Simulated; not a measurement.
# SiN2H4Te: results and run times by method

SiN2H4Te (SMILES N[SiH]=N[TeH]) has 8 atoms, and is taken here as neutral and with spin multiplicity 1. A run at the r²SCAN-D4/def2-SVP level (92 basis functions) needed 7.3 s, on 1 thread of an AMD EPYC (Zen 3). Every run below took under ten seconds.

Neighbour distances include: N–Te 2.06 Å, Si–N 1.62 to 1.71 Å, Te–H 1.66 Å, Si–H 1.45 Å. Single points, run with an electronic-structure code. Each one ran with 1 thread of an AMD EPYC (Zen 3).

| Method | Basis | Energy (hartree) | Wall time | Notes |
| --- | --- | --- | --- | --- |
| r²SCAN-D4 | def2-SVP (92 functions) | −669.23437 | 7.3 s | no search from other starts; core potential |
| HF | STO-3G (50 functions) | −6942.45094 | 2.7 s |  |

No cost ratio is given, since the runs differ in settings. A busy host probably lengthened the run of HF/STO-3G.

The r²SCAN-D4/def2-SVP run was launched with `dft run input.yaml --threads 1 --pin off --max-ram 2610MiB --events-out events.jsonl --progress --plain --runs-dir runs`.

Times are wall-clock times, each measured once on a shared host, where other jobs can slow it. The times of the program are those of a development build of December 2026. Unless noted, its times include a search for a lower state from other starts. Results belong to these settings; their convergence is not shown here.
